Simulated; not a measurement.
# Sn5 at 3 levels of theory: results, times and hardware

Sn5 has 5 atoms, and is taken here as neutral and with spin multiplicity 1. A run at the PBE0-D4/def2-TZVPD level (280 basis functions) took 1.9 min, on 4 threads of an Intel Xeon at 2.5 GHz. Every run below took under five minutes.

Neighbour distances: Sn–Sn 2.87 to 3.25 Å. Single points, run with an electronic-structure code. Settings: def2-TZVPD (280 functions); no search from other starts; core potential. Each one ran with 4 threads of an Intel Xeon at 2.5 GHz.
- PBE-D4 (started from an earlier run): 13 s; energy −1071.68352 hartree
- r²SCAN-D4 (started from an earlier run): 52 s; energy −1072.06285 hartree
- PBE0-D4: 1.9 min; energy −1071.70377 hartree, HOMO–LUMO gap 1.07 eV

No ratio to PBE-D4 is drawn for r²SCAN-D4 or PBE0-D4, because of different settings or a start from an earlier run.

The PBE0-D4 run was launched with `dft run in.yaml --threads 4 --pin off --events-out ev --progress --plain --max-ram 4787MiB`.

Times are wall-clock times, each measured once on a host shared with other jobs, which makes it rough. The program was a development build of December 2026, and later builds may differ in speed. Results belong to these settings; their convergence is not shown here.
